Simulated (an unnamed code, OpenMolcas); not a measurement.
# What PBE and CCSD(T) cost for C2H6Zn

C2H6Zn (SMILES [CH3][Zn][CH3]) has 9 atoms, and is taken here as neutral and with spin multiplicity 3, which need not be its ground state. A run at the CCSD(T)/cc-pVDZ level (101 basis functions) took 8.1 min in the unnamed code, on 1 thread of an Arm Neoverse V1.

Neighbour distances: Zn–C 1.94 Å, C–H 1.09 Å. Single points, run with the unnamed code. Settings: unrestricted. Each run used 1 thread of an Arm Neoverse V1.

| Method | Basis | Energy (hartree) | Correlation energy (hartree) | Wall time | Notes |
| --- | --- | --- | --- | --- | --- |
| PBE | cc-pVDZ (101 functions) | −1858.66173 | – | 3.8 min |  |
| SVWN5 | cc-pVDZ (101 functions) | −1855.38435 | – | 1.8 min |  |
| HF | cc-pVDZ (101 functions) | −1856.85692 | – | 75 s |  |
| B3LYP | 6-31G* (78 functions) | −1858.73575 | – | 5.0 min |  |
| MP2 | cc-pVDZ (101 functions) | −1857.78705 | −0.93013 | 83 s | 7 frozen orbitals |
| CCSD(T) | cc-pVDZ (101 functions) | −1857.77735 | −0.92043 | 8.1 min | 7 frozen orbitals |

No ratio to PBE/cc-pVDZ is drawn for B3LYP/6-31G*, MP2/cc-pVDZ or CCSD(T)/cc-pVDZ, because of different settings or searches for a lower state. MP2/cc-pVDZ gives 101 % of the correlation energy of CCSD(T)/cc-pVDZ. The T1 diagnostic reaches 0.055, so coupled cluster is less dependable here than usual.

The geometry is the same as above. Single points, run with OpenMolcas 26.06. Settings: cc-pVDZ (101 functions); unrestricted. Each one ran with 1 thread of an AMD EPYC 7R43 (Zen 3).

| Method | Energy (hartree) | Dipole (D) |
| --- | --- | --- |
| PBE | −1858.66172 | 0.97 |
| r²SCAN | −1858.98059 | 0.02 |
| HF | −1856.85392 | 0.01 |
| PBE0 | −1858.69231 | 0.04 |

The CCSD(T)/cc-pVDZ run was launched with `dft run run.yaml --threads 1 --pin off --max-ram 3480MiB --events-out events.jsonl --progress --plain --runs-dir runs`.

Each time is the wall time of a single run on a shared host, where other jobs can slow it. The times of the unnamed code are those of a development build of December 2026. Unless noted, its times include a search for a lower state from other starts. Results belong to these settings; their convergence is not shown here.
